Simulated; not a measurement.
Timings for W18AgS36: PBE, HSE06 and more

The system is a supercell of composition W18AgS36 with a charge of −1 per cell. A run at the HSE06 level (55 atoms, 1×1×1 shifted k mesh) finished in 18 s, on one NVIDIA H100 GPU and 2 threads of an AMD EPYC 7R13 (Zen 3), building on an earlier run. Every run below took under a minute.

Cell: 55 atoms, edges of 9.381, 9.381 and 12.165 Å, angles of 90°, 90° and 120°, 16.86 Å³ per atom. Single points with forces, run with an electronic-structure code. Settings: a 1×1×1 shifted k mesh; no spin polarisation. Each run used one NVIDIA H100 GPU and 2 threads of an AMD EPYC 7R13 (Zen 3).

Method  Basis                         Gap (eV)  Largest force (eV/Å)  Wall time  Notes
PBE     PAW (an earlier set), 550 eV  0.17      0.027                 4.6 s
r²SCAN  PAW (an earlier set), 500 eV  0.16      0.327                 2.4 s
HSE06   PAW (an earlier set), 420 eV  –         0.529                 18 s       started from an earlier run; also populations and analysis of states

No ratio to PBE is drawn for r²SCAN or HSE06, since the runs differ in settings. At one k point in this cell, the results of HSE06 may be off.

Each time is the wall time of a single run on a host shared with other jobs, which makes it rough. Other jobs may have used the GPU too. The times of the program are those of a development build of December 2026. Gaps lie between the cell's highest filled and lowest empty level on the k mesh. The 1×1×1 mesh is coarse, and a denser one would cost more. Results belong to these settings; their convergence is not shown here.
